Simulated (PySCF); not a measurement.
# What PBE and B3LYP cost for C2H8BF2N

C2H8BF2N (SMILES [NH3+][BH2-]CC(F)F) has 14 atoms, and is taken here as neutral and with spin multiplicity 1. An NMR calculation at the B3LYP/pcSseg-1 level (142 basis functions) took 12 s in PySCF, on 1 thread of an Arm Neoverse V1.

Neighbour distances include: C–F 1.37 to 1.38 Å, B–N 1.63 Å, C–C 1.50 Å, B–C 1.63 Å. NMR calculations, run with PySCF 2.14.0 (with in-house routines). Settings: pcSseg-1 (142 functions); density fitting. Each run used 1 thread of an Arm Neoverse V1.
- B97-D: 19 s; mean C shielding 102.3 ppm, mean H shielding 28.56 ppm, HOMO–LUMO gap 6.12 eV
- PBE: 19 s; mean C shielding 101.3 ppm, mean H shielding 28.33 ppm, HOMO–LUMO gap 5.96 eV
- B3LYP: 12 s; mean C shielding 102.0 ppm, mean H shielding 28.59 ppm, HOMO–LUMO gap 7.68 eV
- PBE0: 12 s; mean C shielding 109.2 ppm, mean H shielding 28.49 ppm, HOMO–LUMO gap 8.25 eV
- mPW1PW91: 12 s; mean C shielding 108.4 ppm, mean H shielding 28.54 ppm, HOMO–LUMO gap 8.26 eV

At the same numerical settings on the same kind of machine, PBE0 took about 0.63 times as long as PBE. A ratio under one can come from fewer iterations or a quieter host.

Times are wall-clock times, each measured once on a host shared with other jobs, which makes it rough. The results hold for the settings shown, and need not be converged.
